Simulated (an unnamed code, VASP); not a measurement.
# YbCdSi: revPBE and r²SCAN

The system is a periodic cell of composition YbCdSi. A run at the r²SCAN level (6 atoms, 5×5×3 shifted k mesh) finished in 4.5 min in the unnamed code, on 1 thread of an Intel Xeon Platinum 8375C (Ice Lake).

Cell: 6 atoms, space group P1, edges of 4.338, 4.343 and 7.765 Å, angles of 90.1°, 88.7° and 58.6°, 20.81 Å³ per atom. Single point with forces and stress, run with the unnamed code. Settings: plane waves to 500 eV with PAW; a 5×5×3 shifted k mesh; spin-polarised. r²SCAN took 4.5 min on 1 thread of an Intel Xeon Platinum 8375C (Ice Lake). Result: no gap, pressure 12.2 GPa, largest force 4.963 eV/Å.

The forces show that the atoms are well away from equilibrium.

The cell is the same as above. Single point with forces, stress and populations, run with VASP 6.6.1. Settings: plane waves to 600 eV with PAW (Cd, Si, Yb); a 5×5×3 shifted k mesh; spin-polarised; revPBE. Result: no gap, pressure 15.4 GPa, largest force 4.992 eV/Å.

The forces show that the atoms are well away from equilibrium.

The r²SCAN run was launched with `dft run input.yaml --threads 1 --pin off --max-ram 2560MiB --backend cpu --events-out ev --progress --plain --runs-dir out`.

Each time is the wall time of a single run on a shared host, where other jobs can slow it. The unnamed code was a development build of December 2026, and later builds may differ in speed. With spin, its times can include a search for a lower state. The results hold for the settings shown, and need not be converged.
